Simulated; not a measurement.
# InNO2 at 3 levels of theory: results, times and hardware

InNO2 (SMILES O=[N+]1[O+]=[In-2]1) has 4 atoms, and is taken here as neutral and with spin multiplicity 1. A run at the CCSD(T)/def2-TZVPP level (143 basis functions) finished in 2.6 min, on 1 thread of an AMD EPYC (Zen 3). Every run below took under five minutes.

Neighbour distances: In–O 2.28 Å, In–N 2.42 Å, N–O 1.20 to 1.30 Å. Single points, computed with an electronic-structure code. Settings: core potential. Each one ran with 1 thread of an AMD EPYC (Zen 3).

| Method | Basis | Energy (hartree) | Correlation energy (hartree) | HOMO–LUMO gap (eV) | Dipole (D) | Wall time | Notes |
| --- | --- | --- | --- | --- | --- | --- | --- |
| PBE0 | def2-TZVPD (173 functions) | −395.16256 | – | 4.75 | 5.06 | 16 s | also forces |
| CCSD(T) | def2-TZVPP (143 functions) | −394.37058 | −0.96913 | – | – | 2.6 min | 7 frozen orbitals |

No ratio is drawn from the two times, since the runs differ in settings.

Another geometry was used too. Neighbour distances: In–O 2.27 Å, In–N 2.30 Å, N–O 1.21 to 1.30 Å. Single point, computed with an electronic-structure code. Settings: def2-SVP (68 functions); no search from other starts; core potential. r²SCAN-D4 took 4.5 s on 1 thread of an AMD EPYC (Zen 3). Result: energy −395.09573 hartree, HOMO–LUMO gap 3.03 eV.

The CCSD(T)/def2-TZVPP run was launched with `dft run input.yaml --threads 1 --pin off --max-ram 2610MiB --events-out events.jsonl --progress --plain --runs-dir runs`.

Each time is the wall time of a single run on a host shared with other jobs, which makes it rough. The times of the program are those of a development build of December 2026. Unless noted, its times include a search for a lower state from other starts. Results belong to these settings; their convergence is not shown here.
